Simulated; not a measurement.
# C3H11In at 11 levels of theory: results, times and hardware

C3H11In has 15 atoms, and is taken here as neutral and with spin multiplicity 1. A run at the CCSD(T)/def2-TZVPP level (297 basis functions) finished in 3.7 min, on 8 threads of an Arm Neoverse V2. Every run below took under five minutes.

Neighbour distances: In–C 2.16 Å, In–H 1.74 Å, C–H 1.09 Å. No bond of normal length joins C2H7In and CH4, which come within 2.93 Å. The geometry need not be a minimum. Single points, computed with an electronic-structure code. Settings: core potential. Each run used 8 threads of an Arm Neoverse V2.

| Method | Basis | Energy (hartree) | Correlation energy (hartree) | HOMO–LUMO gap (eV) | Wall time | Notes |
| --- | --- | --- | --- | --- | --- | --- |
| LDA | def2-TZVPP (297 functions) | −309.57620 | – | – | 0.95 s |  |
| PBE-D4 | def2-TZVPP (297 functions) | −310.91659 | – | – | 1.4 s |  |
| B97M-V | def2-TZVPP (297 functions) | −311.10344 | – | – | 5.5 s |  |
| r²SCAN-D4 | def2-TZVPP (297 functions) | −311.08776 | – | – | 2.9 s |  |
| B3LYP-D4 | def2-TZVPP (297 functions) | −311.19566 | – | – | 1.8 s |  |
| PBE0-D4 | def2-TZVPP (297 functions) | −310.94478 | – | 6.29 | 2.1 s |  |
| ωB97M-V | def2-TZVPP (297 functions) | −310.94813 | – | – | 6.0 s |  |
| PBE-QIDH | def2-TZVPP (297 functions) | −310.72071 | – | – | 4.0 s | 7 frozen orbitals |
| MP2 | def2-QZVPP (583 functions) | −310.33323 | −1.08998 | – | 17 s | 7 frozen orbitals |
| RPA@PBE | def2-TZVPP (297 functions) | −310.61706 | −1.43064 | – | 4.9 s | 7 frozen orbitals |
| CCSD(T) | def2-TZVPP (297 functions) | −310.18109 | −0.94568 | – | 3.7 min | 7 frozen orbitals |

On like hardware and at like settings, PBE-QIDH/def2-TZVPP took about 2.8 times as long as PBE-D4/def2-TZVPP, RPA@PBE/def2-TZVPP about 3.4 times and CCSD(T)/def2-TZVPP about 150 times. No ratio to PBE-D4/def2-TZVPP is drawn for MP2/def2-QZVPP, since the runs differ in settings.

The CCSD(T)/def2-TZVPP run was launched with `dft run in.yaml --threads 8 --pin off --events-out ev --progress --plain --max-ram 19148MiB`.

Each time is the wall time of a single run on a shared host, where other jobs can slow it. The times of the program are those of a development build of December 2026. Unless noted, its times include a search for a lower state from other starts. The results hold for the settings shown, and need not be converged.
